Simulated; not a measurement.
Na8I5Br3: results and run times by method

The system is a periodic cell of composition Na8I5Br3. A run at the HSE06 level (64 atoms, 1×1×1 k mesh) finished in 27 s, on one NVIDIA GB200 GPU and 8 threads of an Arm Neoverse V2. Every run below took under a minute.

Cell: 64 atoms, space group P1, edges of 12.476 Å, angles of 90°, 30.34 Å³ per atom. Single point with forces, populations and analysis of states, computed with an electronic-structure code. Settings: plane waves to 420 eV with PAW; a 1×1×1 k mesh; no spin polarisation. HSE06 took 27 s on one NVIDIA GB200 GPU and 8 threads of an Arm Neoverse V2. Result: gap 4.65 eV, largest force 0.017 eV/Å.

Starting cell: 64 atoms, space group P1, edges of 12.441 Å, angles of 90°, 30.08 Å³ per atom. Relaxation of the atoms and part of the cell, computed with an electronic-structure code. Further output: populations. Settings: plane waves to 420 eV with PAW; a 1×1×1 shifted k mesh; no spin polarisation; symmetry off. PBEsol took 6.8 s on one NVIDIA GB200 GPU and 8 threads of an Arm Neoverse V2. Result: relaxed volume 30.34 Å³/atom, gap 4.02 eV.

The HSE06 run was launched with:
    dft run in.yaml --threads 8 --pin off --max-ram 118750MiB --runs-dir r --events-out ev --progress --plain --backend cuda --devices 0, --max-vram 170GiB

Each time is the wall time of a single run on a shared host, where other jobs can slow it. Other jobs may have used the GPU too. The program was a development build of December 2026, and later builds may differ in speed. Gaps are read on the k mesh, which can miss the band edges. The results hold for the settings shown, and need not be converged.
